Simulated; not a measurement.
# LiCo: results and run times by method

The system is a crystal of composition LiCo. A run at the r²SCAN level (2 atoms, 24×24×10 k mesh) took 1.8 min, on 1 thread of an Arm Neoverse V1. Every run below took under five minutes.

Cell: 2 atoms, space group P-6m2, edges of 2.467, 2.467 and 4.390 Å, angles of 90°, 90° and 120°, 11.57 Å³ per atom. Single points with forces, stress and populations, run with an electronic-structure code. Settings: a 24×24×10 k mesh; spin-polarised. Hardware for each run: 1 thread of an Arm Neoverse V1.

| Method | Basis | Gap (eV) | Pressure (GPa) | Net moment (μB) | Wall time | Notes |
| --- | --- | --- | --- | --- | --- | --- |
| PBE | PAW, 420 eV | none | 0.0 | 1.32 | 89 s | also bands on a path, DOS, Bader charges and fields on a grid |
| r²SCAN | PAW, 500 eV | none | 0.8 | 1.60 | 1.8 min |  |

No cost ratio is given, since the runs differ in settings.

The r²SCAN run was launched with `dft run input.yaml --threads 1 --pin off --max-ram 2560MiB --backend cpu --events-out ev --progress --plain --runs-dir out`.

Each time is the wall time of a single run on a shared host, where other jobs can slow it. The program was a development build of December 2026, and later builds may differ in speed. With spin, its times can include a search for a lower state. Some runs may not have reached the lowest state. Results belong to these settings; their convergence is not shown here.
